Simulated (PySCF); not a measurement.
# Timings for C5H10O2S: PBE and PBE0

C5H10O2S (SMILES CCC=CS(C)(=O)=O) has 18 atoms, and is taken here as neutral and with spin multiplicity 1. An NMR calculation at the PBE0/pcSseg-1 level (193 basis functions) took 31 s in PySCF, on 1 thread of an Intel Xeon 6975P-C (Granite Rapids). Every run below took under a minute.

Neighbour distances: S–O 1.44 Å, C–S 1.80 to 1.82 Å, C–C 1.32 to 1.53 Å, C–H 1.08 to 1.09 Å. NMR calculations with field gradients, run with PySCF 2.14.0 (with in-house routines). Settings: density fitting. Hardware for each run: 1 thread of an Intel Xeon 6975P-C (Granite Rapids).
- PBE (MINI, 54 functions; also a triplet excitation): 10 s; mean C shielding 155.7 ppm, mean H shielding 27.65 ppm, HOMO–LUMO gap 3.50 eV
- PBE0 (pcSseg-1, 193 functions): 31 s; mean C shielding 109.3 ppm, mean H shielding 28.65 ppm, HOMO–LUMO gap 7.07 eV

No cost ratio is given, since the runs differ in settings.

Each time is the wall time of a single run on a shared host, where other jobs can slow it. Results belong to these settings; their convergence is not shown here.
